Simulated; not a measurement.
# Si2N2H8S: results and run times by method

Si2N2H8S (SMILES N[SiH2]N([SiH3])S) has 13 atoms, and is taken here as neutral and with spin multiplicity 1. A run at the CCSD(T)/def2-SVP level (122 basis functions) finished in 7.5 s, on 2 threads of an Intel Xeon 6975P-C (Granite Rapids). Every run below took under ten seconds.

Neighbour distances include: N–S 1.74 Å, Si–N 1.72 to 1.77 Å, S–H 1.36 Å, Si–H 1.49 Å. Single points, run with an electronic-structure code. Hardware for each run: 2 threads of an Intel Xeon 6975P-C (Granite Rapids).

| Method | Basis | Energy (hartree) | Correlation energy (hartree) | Wall time | Notes |
| --- | --- | --- | --- | --- | --- |
| MP2 | def2-TZVPP (300 functions) | −1089.95413 | −0.85542 | 6.9 s | 17 frozen orbitals |
| CCSD(T) | def2-SVP (122 functions) | −1089.37009 | −0.75930 | 7.5 s | 17 frozen orbitals |

No cost ratio is given, since the runs differ in settings.

Another geometry was used too. Neighbour distances include: N–S 1.72 Å, Si–N 1.72 to 1.75 Å, S–H 1.35 Å, Si–H 1.46 to 1.47 Å. Single point, computed with an electronic-structure code. Settings: def2-SVP (122 functions); no search from other starts. r²SCAN-D4 took 1.4 s on 2 threads of an Intel Xeon 6975P-C (Granite Rapids). Result: energy −1090.99208 hartree, HOMO–LUMO gap 5.19 eV.

The CCSD(T)/def2-SVP run was launched with `dft run input.yaml --threads 2 --pin off --max-ram 5220MiB --events-out events.jsonl --progress --plain --runs-dir runs`.

Each time is the wall time of a single run on a shared host, where other jobs can slow it. The program was a development build of December 2026, and later builds may differ in speed. Unless noted, its times include a search for a lower state from other starts. Results belong to these settings; their convergence is not shown here.
